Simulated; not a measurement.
# Si4H4 at 7 levels of theory: results, times and hardware

Si4H4 has 8 atoms, and is taken here as neutral and with spin multiplicity 5, which need not be its ground state. A run at the CCSD(T)/def2-TZVPP level (224 basis functions) needed 2.5 min, on 4 threads of an Intel Xeon 6975P-C (Granite Rapids), building on an earlier run. Every run below took under five minutes.

Neighbour distances: Si–Si 2.32 to 2.48 Å, Si–H 1.51 to 1.74 Å. Single points, run with an electronic-structure code. Settings: unrestricted; no search from other starts; started from an earlier run. Each run used 4 threads of an Intel Xeon 6975P-C (Granite Rapids).

| Method | Basis | Energy (hartree) | Correlation energy (hartree) | Wall time | Notes |
| --- | --- | --- | --- | --- | --- |
| PBE-D4 | def2-TZVP (172 functions) | −1159.62692 | – | 1.4 s |  |
| B97M-V | def2-TZVP (172 functions) | −1159.91219 | – | 5.5 s |  |
| r²SCAN-D4 | def2-TZVP (172 functions) | −1160.10496 | – | 2.8 s |  |
| PBE0-D4 | def2-TZVP (172 functions) | −1159.72845 | – | 2.1 s |  |
| B2PLYP | def2-TZVP (172 functions) | −1159.69570 | – | 3.1 s | 20 frozen orbitals |
| MP2 | def2-TZVP (172 functions) | −1158.28827 | −0.38564 | 1.6 s | 20 frozen orbitals |
| CCSD(T) | def2-TZVPP (224 functions) | −1158.39762 | −0.49395 | 2.5 min | 20 frozen orbitals |

No ratio to PBE-D4/def2-TZVP is drawn for the higher levels, because of different settings or a start from an earlier run.

The CCSD(T)/def2-TZVPP run was launched with `dft run in.yaml --threads 4 --pin off --events-out ev --progress --plain --max-ram 4787MiB`.

Times are wall-clock times, each measured once on a shared host, where other jobs can slow it. The times of the program are those of a development build of December 2026. The results hold for the settings shown, and need not be converged.
